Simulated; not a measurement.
# How long does r²SCAN take for Li3ThF7?

The system is a periodic cell of composition Li3ThF7. A run at the r²SCAN level (44 atoms, 4×4×2 k mesh) needed 1.7 min, on 1 thread of an Intel Xeon 6975P-C (Granite Rapids). Every run below took under five minutes.

Starting cell: 44 atoms, space group P4/ncc, edges of 6.206, 6.206 and 12.940 Å, angles of 90°, 11.33 Å³ per atom. Relaxation of the atoms, computed with an electronic-structure code. Further output: populations and field gradients. Settings: plane waves to 420 eV with PAW; a 4×4×2 k mesh; no spin polarisation. PBE took 4.6 min on 1 thread of an Intel Xeon 6975P-C (Granite Rapids). Result: gap 5.53 eV.

Cell: 44 atoms, space group P4/ncc, edges of 6.206, 6.206 and 12.940 Å, angles of 90°, 11.33 Å³ per atom. Single point with forces, stress, populations and field gradients, computed with an electronic-structure code. Settings: plane waves to 500 eV with PAW; a 4×4×2 k mesh; no spin polarisation. r²SCAN took 1.7 min on 1 thread of an Intel Xeon 6975P-C (Granite Rapids). Result: gap 6.20 eV, pressure 7.4 GPa, largest force 0.120 eV/Å.

The r²SCAN run was launched with `dft run input.yaml --threads 1 --pin off --max-ram 3072MiB --backend cpu --events-out ev --progress --plain --runs-dir out`.

Each time is the wall time of a single run on a shared host, where other jobs can slow it. The program was a development build of December 2026, and later builds may differ in speed. Gaps are read on the k mesh, which can miss the band edges. The results hold for the settings shown, and need not be converged.
